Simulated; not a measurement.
# The cost of calculations on CGeP

CGeP has 3 atoms, and is taken here as neutral and with spin multiplicity 2. A run at the CCSDT(Q)/cc-pVTZ level (107 basis functions) took 93 s, on one NVIDIA H100 GPU and 2 threads of an AMD EPYC 7R13 (Zen 3). Every run below took under five minutes.

Neighbour distances: Ge–C 1.86 Å, C–P 1.57 Å. Single points, computed with an electronic-structure code. Settings: unrestricted.

| Method | Basis | Energy (hartree) | Correlation energy (hartree) | Wall time | Hardware | Notes |
| --- | --- | --- | --- | --- | --- | --- |
| PBE | cc-pVTZ (107 functions) | −2455.92033 | – | 3.2 s | 1 × NVIDIA H100 + 2 threads, AMD EPYC 7R13 (Zen 3) |  |
| r²SCAN | cc-pVTZ (107 functions) | −2456.37574 | – | 3.6 s | 1 × NVIDIA H100 + 2 threads, AMD EPYC 7R13 (Zen 3) |  |
| HF | cc-pVTZ (107 functions) | −2453.96895 | – | 8.5 s | 1 thread, AMD EPYC 7R13 (Zen 3) |  |
| B3LYP | cc-pVTZ (107 functions) | −2456.50208 | – | 4.1 s | 1 × NVIDIA H100 + 2 threads, AMD EPYC 7R13 (Zen 3) |  |
| PBE0 | cc-pVTZ (107 functions) | −2455.99329 | – | 7.5 s | 1 × NVIDIA H100 + 2 threads, AMD EPYC 7R13 (Zen 3) |  |
| ωB97M-V | cc-pVTZ (107 functions) | −2456.29313 | – | 6.5 s | 1 × NVIDIA H100 + 2 threads, AMD EPYC 7R13 (Zen 3) |  |
| B2PLYP | cc-pVTZ (107 functions) | −2455.87395 | – | 6.5 s | 1 × NVIDIA H100 + 2 threads, AMD EPYC 7R13 (Zen 3) | 20 frozen orbitals |
| MP2 | cc-pVDZ (59 functions) | −2454.13278 | −0.25667 | 12 s | 1 thread, Arm Neoverse V1 | 20 frozen orbitals; also forces |
| RPA@PBE | cc-pVTZ (107 functions) | −2454.52430 | −0.61006 | 4.9 s | 1 × NVIDIA H100 + 2 threads, AMD EPYC 7R13 (Zen 3) | 20 frozen orbitals |
| CCSD(T) | cc-pVTZ (107 functions) | −2454.35976 | −0.39081 | 20 s | 1 × NVIDIA H100 + 2 threads, AMD EPYC 7R13 (Zen 3) | 20 frozen orbitals |
| CCSDT(Q) | cc-pVTZ (107 functions) | −2454.36505 | −0.39610 | 93 s | 1 × NVIDIA H100 + 2 threads, AMD EPYC 7R13 (Zen 3) | 20 frozen orbitals |

No ratio to PBE/cc-pVTZ is drawn for the higher levels, because of different hardware or settings or searches for a lower state. ⟨S²⟩ of the unrestricted determinant reaches 1.33, against 0.75 for a pure spin state. CCSDT(Q)/cc-pVTZ lies 5.29 millihartree below CCSD(T)/cc-pVTZ. The T1 diagnostic reaches 0.083, so coupled cluster is less dependable here than usual.

The CCSDT(Q)/cc-pVTZ run was launched with `dft run in.yaml --threads 2 --pin off --events-out ev --progress --plain --max-ram 16896MiB --backend cuda --devices 0, --max-vram 18GiB`.

Times are wall-clock times, each measured once on a host shared with other jobs, which makes it rough. Other jobs may have used the GPU too. The program was a development build of December 2026, and later builds may differ in speed. Unless noted, its times include a search for a lower state from other starts. Results belong to these settings; their convergence is not shown here.
